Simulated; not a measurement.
# What HF and r²SCAN cost for C3H9FGe2

C3H9FGe2 has 15 atoms, and is taken here as neutral and with spin multiplicity 1. A run at the r²SCAN-D4/def2-SVP level (165 basis functions) finished in 3.0 s, on 2 threads of an Intel Xeon at 2.7 GHz. Every run below took under ten seconds.

Neighbour distances include: Ge–C 1.96 to 2.44 Å, C–F 1.39 Å, C–C 1.53 Å, Ge–H 1.49 to 1.51 Å. Single points, run with an electronic-structure code. Each one ran with 2 threads of an Intel Xeon at 2.7 GHz.
- r²SCAN-D4 (def2-SVP, 165 functions; no search from other starts): 3.0 s; energy −4372.72963 hartree
- HF (STO-3G, 65 functions): 0.88 s; energy −4319.03020 hartree

No cost ratio is given, since the runs differ in settings.

The r²SCAN-D4/def2-SVP run was launched with `dft run input.yaml --threads 2 --pin off --max-ram 5220MiB --events-out events.jsonl --progress --plain --runs-dir runs`.

Each time is the wall time of a single run on a host shared with other jobs, which makes it rough. The program was a development build of December 2026, and later builds may differ in speed. Unless noted, its times include a search for a lower state from other starts. The results hold for the settings shown, and need not be converged.
